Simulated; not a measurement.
# NaBH2O: results and run times by method

NaBH2O has 5 atoms, and is taken here as neutral and with spin multiplicity 1. A run at the CCSD(T)/def2-TZVPP level (122 basis functions) took 3.7 s, on 2 threads of an Arm Neoverse V2. Every run below took under ten seconds.

Neighbour distances: Na–O 2.32 Å, B–O 1.20 Å, Na–H 1.92 Å, B–H 1.17 Å. Single points, run with an electronic-structure code. Settings: def2-TZVPP (122 functions). Hardware for each run: 2 threads of an Arm Neoverse V2.

| Method | Energy (hartree) | Correlation energy (hartree) | HOMO–LUMO gap (eV) | Wall time | Notes |
| --- | --- | --- | --- | --- | --- |
| PBE-D4 | −263.37511 | – | – | 0.90 s |  |
| r²SCAN-D4 | −263.52640 | – | – | 1.6 s |  |
| B3LYP-D4 | −263.64537 | – | – | 1.1 s |  |
| PBE0-D4 | −263.39048 | – | 3.09 | 0.95 s |  |
| ωB97M-V | −263.56479 | – | – | 3.9 s |  |
| CCSD(T) | −263.16676 | −0.55058 | – | 3.7 s | 3 frozen orbitals |

With matching settings and hardware, ωB97M-V took about 2.4 times as long as r²SCAN-D4, and CCSD(T) about 2.2 times. No ratio to r²SCAN-D4 is drawn for PBE0-D4, because of a very short run.

The CCSD(T) run was launched with `dft run in.yaml --threads 2 --pin off --events-out ev --progress --plain --max-ram 4352MiB`.

Each time is the wall time of a single run on a host shared with other jobs, which makes it rough. The program was a development build of December 2026, and later builds may differ in speed. Unless noted, its times include a search for a lower state from other starts. Results belong to these settings; their convergence is not shown here.
